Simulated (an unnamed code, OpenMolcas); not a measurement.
# C3H3CuN4: results and run times by method

C3H3CuN4 has 11 atoms, and is taken here with a charge of −1 and with spin multiplicity 2. A geometry optimisation at the r²SCAN-D4/def2-SVPD level (198 basis functions) finished in 2.1 min in the unnamed code, on 4 threads of an Arm Neoverse V2.

Neighbour distances at the start: Cu–C 1.87 Å, C–N 1.15 to 1.16 Å, N–H 1.01 Å. No bond of normal length joins C3CuN3 and NH3, which come within 2.61 Å. Geometry optimisation, computed with the unnamed code. Settings: def2-SVPD (198 functions); unrestricted; no search from other starts. r²SCAN-D4 took 2.1 min on 4 threads of an Arm Neoverse V2. Result: energy −1975.05970 hartree.

The geometry is the same as at the start above. Single point, computed with OpenMolcas 26.06. Settings: ANO-RCC-MB (56 functions); restricted open-shell; DKH2; HF. Result: energy −1986.09571 hartree.

The r²SCAN-D4/def2-SVPD run was launched with `dft run in.yaml --threads 4 --pin off --events-out ev --progress --plain --max-ram 4787MiB`.

Each time is the wall time of a single run on a host shared with other jobs, which makes it rough. The times of the unnamed code are those of a development build of December 2026. Results belong to these settings; their convergence is not shown here.
